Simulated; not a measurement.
# How long does CCSD(T) take for C2H5BCl2?

C2H5BCl2 (SMILES CB(Cl)CCl) has 10 atoms, and is taken here as neutral and with spin multiplicity 1. A run at the CCSD(T)/def2-SVP level (103 basis functions) finished in 5.7 s, on 2 threads of an Arm Neoverse V2.

Neighbour distances: C–Cl 1.79 Å, B–Cl 1.77 Å, B–C 1.55 to 1.58 Å, C–H 1.10 Å. Single points, run with an electronic-structure code. Hardware for each run: 2 threads of an Arm Neoverse V2.
- MP2 (def2-TZVPP, 247 functions; 13 frozen orbitals): 4.2 s; energy −1023.27502 hartree, correlation energy −0.82403 hartree
- CCSD(T) (def2-SVP, 103 functions; 13 frozen orbitals): 5.7 s; energy −1022.73275 hartree, correlation energy −0.70882 hartree

No cost ratio is given, since the runs differ in settings.

Another geometry was used too. Neighbour distances: C–Cl 1.79 Å, B–Cl 1.70 Å, B–C 1.57 to 1.59 Å, C–H 1.09 Å. Single point, run with an electronic-structure code. Settings: def2-SVP (103 functions); no search from other starts. r²SCAN-D4 took 1.6 s on 2 threads of an Arm Neoverse V2. Result: energy −1024.03634 hartree, HOMO–LUMO gap 5.27 eV.

The CCSD(T)/def2-SVP run was launched with `dft run input.yaml --threads 2 --pin off --max-ram 5220MiB --events-out events.jsonl --progress --plain --runs-dir runs`.

Each time is the wall time of a single run on a host shared with other jobs, which makes it rough. The program was a development build of December 2026, and later builds may differ in speed. Unless noted, its times include a search for a lower state from other starts. Results belong to these settings; their convergence is not shown here.
